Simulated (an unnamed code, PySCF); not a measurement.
What B97 cost for InH3SO2

InH3SO2 has 7 atoms, and is taken here with a charge of +1 and with spin multiplicity 2.

Neighbour distances: In–S 2.36 Å, In–O 1.97 to 1.98 Å, S–H 1.34 Å, O–H 0.96 Å. Single points, computed with the unnamed code. Settings: def2-TZVP (167 functions); unrestricted; core potential. Hardware for each run: 4 threads of an Arm Neoverse V2.

Method  Energy (hartree)  Wall time  Notes
B97     −740.28155        13 s
B2PLYP  −739.92177        16 s       11 frozen orbitals

No cost ratio is given, since the runs differ in settings.

Neighbour distances: In–S 2.36 Å, In–O 1.97 to 1.98 Å, S–H 1.34 Å, O–H 0.96 Å. Single point, run with PySCF 2.14.0. Settings: def2-TZVPP (196 functions); unrestricted; core potential; MP2 (11 frozen orbitals). Result: energy −738.94079 hartree, correlation energy −0.91149 hartree.

The MP2/def2-TZVPP run was launched with:
    OMP_NUM_THREADS=1 python job.py

Each time is the wall time of a single run on a shared host, where other jobs can slow it. The unnamed code was a development build of December 2026, and later builds may differ in speed. Unless noted, its times include a search for a lower state from other starts. The results hold for the settings shown, and need not be converged.
